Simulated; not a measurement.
How long does MP2 take for C6H9In?

C6H9In has 16 atoms, and is taken here with a charge of +1 and with spin multiplicity 2. A run at the MP2/def2-QZVPP level (694 basis functions) took 67 s, on one NVIDIA H100 GPU and 2 threads of an AMD EPYC 7R13 (Zen 3).

Neighbour distances: In–C 2.14 Å, C–C 1.33 Å, C–H 1.09 Å. Single points, run with an electronic-structure code. Settings: unrestricted; core potential. Each one ran with one NVIDIA H100 GPU and 2 threads of an AMD EPYC 7R13 (Zen 3).

Method     Basis                       Energy (hartree)  Correlation energy (hartree)  Wall time  Notes
PBE-D4     def2-TZVPP (362 functions)  −423.53929        –                             54 s
r²SCAN-D4  def2-TZVPP (362 functions)  −423.77180        –                             75 s
B3LYP-D4   def2-TZVPP (362 functions)  −423.93923        –                             46 s
PBE0-D4    def2-TZVPP (362 functions)  −423.55211        –                             49 s
ωB97M-V    def2-TZVPP (362 functions)  −423.66077        –                             55 s
B2PLYP     def2-TZVPP (362 functions)  −423.40561        –                             32 s       10 frozen orbitals
MP2        def2-TZVPP (362 functions)  −422.52757        −1.19078                      42 s       10 frozen orbitals
MP2        def2-QZVPP (694 functions)  −422.78520        −1.43673                      67 s       10 frozen orbitals

No ratio to PBE-D4/def2-TZVPP is drawn for the higher levels, because of different settings or searches for a lower state.

The MP2/def2-QZVPP run was launched with:
    dft run in.yaml --threads 2 --pin off --events-out ev --progress --plain --max-ram 32768MiB --backend cuda --devices 0, --max-vram 18GiB

Times are wall-clock times, each measured once on a host shared with other jobs, which makes it rough. Other jobs may have used the GPU too. The times of the program are those of a development build of December 2026. Unless noted, its times include a search for a lower state from other starts. The results hold for the settings shown, and need not be converged.
